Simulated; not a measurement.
CH5SSn: results and run times by method

CH5SSn (SMILES [CH3][SnH-][SH]) has 8 atoms, and is taken here with a charge of −1 and with spin multiplicity 1. A run at the CCSD(T)/def2-SVPD level (119 basis functions) needed 16 s, on 2 threads of an Arm Neoverse V1.

Neighbour distances include: Sn–S 2.65 Å, Sn–C 2.28 Å, Sn–H 1.81 Å, S–H 1.35 Å. Single points, run with an electronic-structure code. Settings: core potential. Each run used 2 threads of an Arm Neoverse V1.

Method   Basis                        Energy (hartree)  Correlation energy (hartree)  HOMO–LUMO gap (eV)  Wall time  Notes
PBE0     def2-TZVPD (184 functions)   −653.51787        –                             4.35                5.7 s      also forces
MP2      def2-TZVPPD (229 functions)  −652.44363        −0.70934                      –                   5.7 s      10 frozen orbitals
CCSD(T)  def2-SVPD (119 functions)    −652.04821        −0.49657                      –                   16 s       10 frozen orbitals

No ratio to PBE0/def2-TZVPD is drawn for MP2/def2-TZVPPD or CCSD(T)/def2-SVPD, since the runs differ in settings.

Another geometry was used too. Neighbour distances include: Sn–S 2.57 Å, Sn–C 2.29 Å, Sn–H 1.86 Å, S–H 1.31 Å. Single point, computed with an electronic-structure code. Settings: def2-SVPD (119 functions); no search from other starts; core potential. r²SCAN-D4 took 2.2 s on 2 threads of an Arm Neoverse V1. Result: energy −653.54741 hartree.

The CCSD(T)/def2-SVPD run was launched with:
    dft run input.yaml --threads 2 --pin off --max-ram 4350MiB --events-out events.jsonl --progress --plain --runs-dir runs

Times are wall-clock times, each measured once on a shared host, where other jobs can slow it. The program was a development build of December 2026, and later builds may differ in speed. Unless noted, its times include a search for a lower state from other starts. Results belong to these settings; their convergence is not shown here.
